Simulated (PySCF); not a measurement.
# How long does PBE0 take for C2H7BOS?

C2H7BOS (SMILES COBSC) has 12 atoms, and is taken here as neutral and with spin multiplicity 1. An NMR calculation at the PBE0/pcSseg-1 level (127 basis functions) finished in 14 s in PySCF, on 1 thread of an Arm Neoverse N1. Every run below took under a minute.

Neighbour distances include: C–S 1.82 Å, B–S 1.81 Å, C–O 1.40 Å, B–O 1.35 Å. NMR calculations, run with PySCF 2.14.0 (with in-house routines). Settings: density fitting. Each one ran with 1 thread of an Arm Neoverse N1.

| Method | Basis | Mean C shielding (ppm) | Mean H shielding (ppm) | HOMO–LUMO gap (eV) | Wall time | Notes |
| --- | --- | --- | --- | --- | --- | --- |
| PBE0 | pcSseg-1 (127 functions) | 148.9 | 27.85 | 7.29 | 14 s | continuum solvent, chloroform |
| mPW1PW91 | pcSseg-2 (285 functions) | 147.2 | 27.95 | 7.13 | 56 s |  |

No ratio is drawn from the two times, since the runs differ in settings.

Each time is the wall time of a single run on a shared host, where other jobs can slow it. Results belong to these settings; their convergence is not shown here.
